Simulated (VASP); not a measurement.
# How long does PBE0 take for Mg4ZnSi3P8?

The system is a supercell of composition Mg4ZnSi3P8. A run at the PBE0 level (16 atoms, 2×2×2 shifted k mesh) finished in 9.5 min in VASP, with 4 MPI ranks on an Intel Xeon Platinum 8375C (Ice Lake). Every run below took under ten minutes.

Cell: 16 atoms, edges of 5.733, 5.733 and 10.082 Å, angles of 90°, 20.71 Å³ per atom. Single points with forces and stress, run with VASP 6.6.1. Settings: plane waves to 520 eV with PAW (Mg, P, Si, Zn); a 2×2×2 shifted k mesh; no spin polarisation.
- PBEsol (also fields on a grid): 2.0 min with 1 MPI rank on an Intel Xeon (Emerald Rapids); no gap, pressure 2.1 GPa, largest force 5.432 eV/Å
- PBE0 (PRECFOCK = Fast): 9.5 min with 4 MPI ranks on an Intel Xeon Platinum 8375C (Ice Lake); gap 0.80 eV, pressure 2.3 GPa, largest force 5.735 eV/Å

No cost ratio is given, since the runs differ in hardware and settings. PBE0 gives a gap of 0.80 eV where PBEsol gives none. The forces show that the atoms are well away from equilibrium. The time of PBE0 includes a first step with PBE, which took 33 s.

Each step of the PBE0 run was launched with `mpirun -np 4 vasp_std > vasp.out`.

Times are wall-clock times, each measured once on a host shared with other jobs, which makes it rough. Gaps lie between the cell's highest filled and lowest empty level on the k mesh. The 2×2×2 mesh is coarse, and a denser one would cost more. The results hold for the settings shown, and need not be converged.
